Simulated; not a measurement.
# C2H7NSi at 2 levels of theory: results, times and hardware

C2H7NSi has 11 atoms, and is taken here with a charge of −1 and with spin multiplicity 2. A run at the r²SCAN50/cc-pVTZ level (222 basis functions) needed 7.5 s, on 2 threads of an Intel Xeon at 2.8 GHz. Every run below took under a minute.

Neighbour distances include: Si–N 1.73 Å, C–N 1.26 Å, C–C 1.50 Å, Si–H 1.48 to 1.50 Å. Single points with forces, computed with an electronic-structure code. Settings: unrestricted. Each one ran with 2 threads of an Intel Xeon at 2.8 GHz.
- r²SCAN50 (cc-pVTZ, 222 functions): 7.5 s; energy −424.52272 hartree
- r²SCANh (cc-pVTZ-DK, 222 functions): 15 s; energy −425.21502 hartree

No ratio is drawn from the two times, since the runs differ in settings.

The r²SCAN50/cc-pVTZ run was launched with `dft run in.yaml --threads 2 --pin off --events-out ev --progress --plain --max-ram 4352MiB`.

Each time is the wall time of a single run on a host shared with other jobs, which makes it rough. The program was a development build of December 2026, and later builds may differ in speed. Unless noted, its times include a search for a lower state from other starts. Results belong to these settings; their convergence is not shown here.
